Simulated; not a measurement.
# Timings for Zr3H12O12: PBE and PBE0

Zr3H12O12 has 27 atoms, and is taken here as neutral and with spin multiplicity 3, which need not be its ground state. A run at the PBE0-D4/def2-TZVP level (564 basis functions) took 14 s, on one NVIDIA H100 GPU and 2 threads of an AMD EPYC 7R13 (Zen 3).

Neighbour distances: Zr–Zr 3.61 to 3.70 Å, Zr–O 1.93 to 2.40 Å, O–H 0.97 to 0.99 Å. Single points, computed with an electronic-structure code. Settings: def2-TZVP (564 functions); unrestricted; no search from other starts; density fitting; core potential. Hardware for each run: one NVIDIA H100 GPU and 2 threads of an AMD EPYC 7R13 (Zen 3).

| Method | Energy (hartree) | Wall time | Notes |
| --- | --- | --- | --- |
| PBE-D4 | −1051.30839 | 17 s | started from an earlier run |
| PBE0-D4 | −1051.17213 | 14 s |  |

No ratio is drawn from the two times, since the runs differ in settings.

The PBE0-D4 run was launched with `dft run in.yaml --threads 2 --pin off --events-out ev --progress --plain --max-ram 32768MiB --backend cuda --devices 0, --max-vram 18GiB`.

Each time is the wall time of a single run on a shared host, where other jobs can slow it. Other jobs may have used the GPU too. The times of the program are those of a development build of December 2026. Results belong to these settings; their convergence is not shown here.
